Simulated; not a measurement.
# AlAsH3 at 12 levels of theory: results, times and hardware

AlAsH3 has 5 atoms, and is taken here with a charge of +1 and with spin multiplicity 1. A run at the CCSDT(Q)/cc-pVDZ level (60 basis functions) took 16 s, on 1 thread of an Arm Neoverse V1. Every run below took under a minute.

Neighbour distances: Al–As 2.46 Å, As–H 1.52 to 1.53 Å, Al–H 1.61 Å. Single points, run with an electronic-structure code. Settings: cc-pVDZ (60 functions). Each run used 1 thread of an Arm Neoverse V1.

| Method | Energy (hartree) | Correlation energy (hartree) | Wall time | Notes |
| --- | --- | --- | --- | --- |
| BLYP | −2479.80969 | – | 2.5 s | unrestricted |
| PBE | −2479.28228 | – | 2.6 s | unrestricted |
| B97M-V | −2479.28707 | – | 14 s | unrestricted |
| r²SCAN | −2479.71653 | – | 9.0 s | unrestricted; also forces |
| HF | −2477.53937 | – | 2.5 s | unrestricted |
| B3LYP | −2479.82628 | – | 3.8 s | unrestricted |
| PBE0 | −2479.37047 | – | 4.4 s | unrestricted; also forces |
| ωB97M-V | −2479.60689 | – | 20 s | unrestricted; also forces |
| B2PLYP | −2479.21427 | – | 5.0 s | 19 frozen orbitals; unrestricted |
| RPA@PBE | −2477.84227 | −0.33125 | 4.9 s | 19 frozen orbitals; unrestricted |
| CCSD(T) | −2477.74186 | −0.20348 | 2.6 s | 19 frozen orbitals; also forces |
| CCSDT(Q) | −2477.74346 | −0.20507 | 16 s | 19 frozen orbitals |

No ratio to PBE is drawn for the higher levels, because of different settings or searches for a lower state. ⟨S²⟩ of the unrestricted determinant reaches 0.25, against 0.00 for a pure spin state. CCSDT(Q) lies 1.60 millihartree below CCSD(T).

The CCSDT(Q) run was launched with `dft run in.yaml --threads 1 --pin off --events-out ev --progress --plain --max-ram 2393MiB`.

Each time is the wall time of a single run on a host shared with other jobs, which makes it rough. The times of the program are those of a development build of December 2026. Unless noted, its times include a search for a lower state from other starts. Results belong to these settings; their convergence is not shown here.
